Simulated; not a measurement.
# How long does PBE0 take for C14H8N2?

C14H8N2 has 24 atoms, and is taken here with a charge of +1 and with spin multiplicity 2. A run at the PBE0-D4/def2-SVP level (264 basis functions) took 9.5 s, on 4 threads of an Intel Xeon 6975P-C (Granite Rapids), building on an earlier run. Every run below took under ten seconds.

Neighbour distances: C–N 1.18 Å, C–C 1.39 to 1.46 Å, C–H 1.10 Å. Single points, computed with an electronic-structure code. Settings: def2-SVP (264 functions); unrestricted; no search from other starts; started from an earlier run. Each run used 4 threads of an Intel Xeon 6975P-C (Granite Rapids).

| Method | Energy (hartree) | Wall time |
| --- | --- | --- |
| PBE-D4 | −646.23696 | 4.6 s |
| PBE0-D4 | −646.25718 | 9.5 s |

No cost ratio is given, because of a start from an earlier run.

The PBE0-D4 run was launched with `dft run in.yaml --threads 4 --pin off --events-out ev --progress --plain --max-ram 6963MiB`.

Each time is the wall time of a single run on a shared host, where other jobs can slow it. The times of the program are those of a development build of December 2026. The results hold for the settings shown, and need not be converged.
